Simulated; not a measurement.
NbSe2 at 3 levels of theory: results, times and hardware

NbSe2 has 3 atoms, and is taken here with a charge of −1 and with spin multiplicity 1. A run at the PBE0-D4/def2-TZVPD level (154 basis functions) finished in 13 s, on 2 threads of an Arm Neoverse V2, building on an earlier run.

Neighbour distances: Nb–Se 2.46 Å, Se–Se 2.34 Å. Single points, run with an electronic-structure code. Settings: def2-TZVPD (154 functions); no search from other starts; core potential; started from an earlier run. Hardware for each run: 2 threads of an Arm Neoverse V2.

Method     Energy (hartree)  HOMO–LUMO gap (eV)  Wall time
PBE-D4     −4859.39700       –                   4.5 s
r²SCAN-D4  −4860.07992       0.16                21 s
PBE0-D4    −4859.50401       1.74                13 s

No ratio to PBE-D4 is drawn for r²SCAN-D4 or PBE0-D4, because of a start from an earlier run. The highest filled level lies above zero in at least one run, where the extra charge is then held only by the finite basis.

The PBE0-D4 run was launched with:
    dft run in.yaml --threads 2 --pin off --events-out ev --progress --plain --max-ram 4352MiB

Times are wall-clock times, each measured once on a shared host, where other jobs can slow it. The program was a development build of December 2026, and later builds may differ in speed. Results belong to these settings; their convergence is not shown here.
